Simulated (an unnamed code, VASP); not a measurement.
The cost of calculations on TiTe

The system is a crystal of composition TiTe. A relaxation of cell and atoms at the B3LYP level (2 atoms, 4×4×4 k mesh) finished in 1.7 min in the unnamed code, on one NVIDIA H100 GPU and 2 threads of an AMD EPYC 7R13 (Zen 3).

Starting cell: 2 atoms, space group F-43m, edges of 4.682 Å, angles of 60°, 36.28 Å³ per atom. Relaxations of cell and atoms, run with the unnamed code. Settings: no spin polarisation.

Method  Basis        k mesh  Relaxed volume (Å³/atom)  Gap (eV)  Wall time  Hardware                                            Notes
r²SCAN  PAW, 500 eV  7×7×7   30.18                     none      19 s       2 threads, Arm Neoverse V2
HF      PAW, 420 eV  4×4×4   31.16                     none      68 s       1 × NVIDIA H100 + 2 threads, AMD EPYC 7R13 (Zen 3)  also fields on a grid
B3LYP   PAW, 420 eV  4×4×4   31.18                     none      1.7 min    1 × NVIDIA H100 + 2 threads, AMD EPYC 7R13 (Zen 3)
HSE06   PAW, 420 eV  4×4×4   29.83                     none      43 s       1 × NVIDIA H100 + 2 threads, AMD EPYC 7R13 (Zen 3)
PBE0    PAW, 420 eV  4×4×4   29.79                     none      92 s       1 × NVIDIA H100 + 2 threads, AMD EPYC 7R13 (Zen 3)

No ratio to r²SCAN is drawn for B3LYP, HSE06 or PBE0, since the runs differ in hardware and settings.

The cell is the same as at the start above. Single points, computed with VASP 6.6.1. Settings: no spin polarisation.

Method  Basis                    k mesh  Gap (eV)  Pressure (GPa)  Hardware                                                 Notes
PBE     PAW (Te, Ti_sv), 500 eV  6×6×6   none      −6.2            1 MPI rank, Intel Xeon (Emerald Rapids)
r²SCAN  PAW (Te, Ti_sv), 550 eV  7×7×7   none      −7.1            1 MPI rank, Intel Xeon Platinum 8481C (Sapphire Rapids)  also fields on a grid
HSE06   PAW (Te, Ti_sv), 400 eV  4×4×4   none      −8.0            1 MPI rank, AMD EPYC 7R13 (Zen 3)

Each step of the HSE06 (VASP) run was launched with:
    mpirun -np 1 vasp_std > vasp.out

Each time is the wall time of a single run on a host shared with other jobs, which makes it rough. Other jobs may have used the GPU too. The times of the unnamed code are those of a development build of December 2026. The results hold for the settings shown, and need not be converged.
